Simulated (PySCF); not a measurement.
# C3H3EuS6 at 4 levels of theory: results, times and hardware

C3H3EuS6 has 13 atoms, and is taken here as neutral and with spin multiplicity 1. A run at the ωB97X level (198 basis functions) took 41 s in PySCF, on 4 threads of an Arm Neoverse V1, building on an earlier run. Every run below took under a minute.

Neighbour distances: Eu–S 2.83 Å, Eu–C 3.10 Å, C–S 1.70 Å, C–H 1.10 Å. Single points with forces, computed with PySCF 2.14.0. Settings: Eu lcecp-1-SVP with ECP52, S def2-SVP, C def2-SVP, H def2-SVP (198 functions); density fitting; 6 f electrons in the core, outside the multiplicity; started from an earlier run. Hardware for each run: 4 threads of an Arm Neoverse V1.

| Method | Energy (hartree) | HOMO–LUMO gap (eV) | Wall time |
| --- | --- | --- | --- |
| BP86 | −2540.27742 | 2.68 | 21 s |
| PBE | −2538.81312 | 2.68 | 41 s |
| TPSS | −2540.14006 | 2.89 | 26 s |
| ωB97X | −2539.89781 | 8.72 | 41 s |

No ratio to PBE is drawn for TPSS or ωB97X, because of a start from an earlier run.

The ωB97X run was launched with `OMP_NUM_THREADS=4 python run.py`.

Times are wall-clock times, each measured once on a shared host, where other jobs can slow it. The results hold for the settings shown, and need not be converged.
